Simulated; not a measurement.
# Zn9H26Se9 at 3 levels of theory: results, times and hardware

Zn9H26Se9 has 44 atoms, and is taken here with a charge of +1 and with spin multiplicity 2. A run at the B3LYP-D4/def2-TZVP level (1020 basis functions) finished in 36 s, on one NVIDIA H100 GPU and 11 threads of an AMD EPYC 7R13 (Zen 3), building on an earlier run. Every run below took under five minutes.

Neighbour distances: Zn–Se 2.39 to 2.73 Å, Zn–Zn 2.65 Å, Se–H 1.48 to 1.51 Å, Zn–H 1.56 to 1.85 Å. No bond of normal length joins its 5 pieces, which come within 0.79 Å. Single points, run with an electronic-structure code. Settings: def2-TZVP (1020 functions); unrestricted; no search from other starts; density fitting. Each run used one NVIDIA H100 GPU and 11 threads of an AMD EPYC 7R13 (Zen 3).

| Method | Energy (hartree) | Wall time | Notes |
| --- | --- | --- | --- |
| PBE-D4 | −37638.46985 | 12 s | started from an earlier run |
| B3LYP-D4 | −37644.98623 | 36 s | started from an earlier run |
| PBE0-D4 | −37639.33057 | 59 s |  |

No ratio to PBE-D4 is drawn for B3LYP-D4 or PBE0-D4, because of different settings or a start from an earlier run.

The B3LYP-D4 run was launched with `dft run in.yaml --threads 11 --pin off --events-out ev --progress --plain --max-ram 110592MiB --backend cuda --devices 0, --max-vram 75GiB`.

Times are wall-clock times, each measured once on a host shared with other jobs, which makes it rough. The times of the program are those of a development build of December 2026. Results belong to these settings; their convergence is not shown here.
